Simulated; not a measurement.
# RuSi6 at 5 levels of theory: results, times and hardware

RuSi6 has 7 atoms, and is taken here with a charge of −1 and with spin multiplicity 2. A run at the MP2/def2-TZVPD level (298 basis functions) finished in 41 s, on 4 threads of an Arm Neoverse V1, building on an earlier run.

Neighbour distances: Ru–Si 2.27 to 2.37 Å, Si–Si 2.32 to 2.67 Å. Single points, run with an electronic-structure code. Settings: def2-TZVPD (298 functions); unrestricted; no search from other starts; core potential; started from an earlier run. Hardware for each run: 4 threads of an Arm Neoverse V1.
- LDA: 8.5 s; energy −1824.99297 hartree
- PBE-D4 (also forces): 18 s; energy −1831.19365 hartree
- r²SCAN-D4: 47 s; energy −1831.87572 hartree
- PBE0-D4: 41 s; energy −1831.25423 hartree
- MP2 (30 frozen orbitals): 41 s; energy −1828.84467 hartree, correlation energy −1.18907 hartree

No ratio to PBE-D4 is drawn for r²SCAN-D4, PBE0-D4 or MP2, since the runs differ in settings. ⟨S²⟩ of the unrestricted determinant reaches 2.87, against 0.75 for a pure spin state.

The MP2 run was launched with `dft run in.yaml --threads 4 --pin off --events-out ev --progress --plain --max-ram 4787MiB`.

Each time is the wall time of a single run on a host shared with other jobs, which makes it rough. The program was a development build of December 2026, and later builds may differ in speed. Results belong to these settings; their convergence is not shown here.
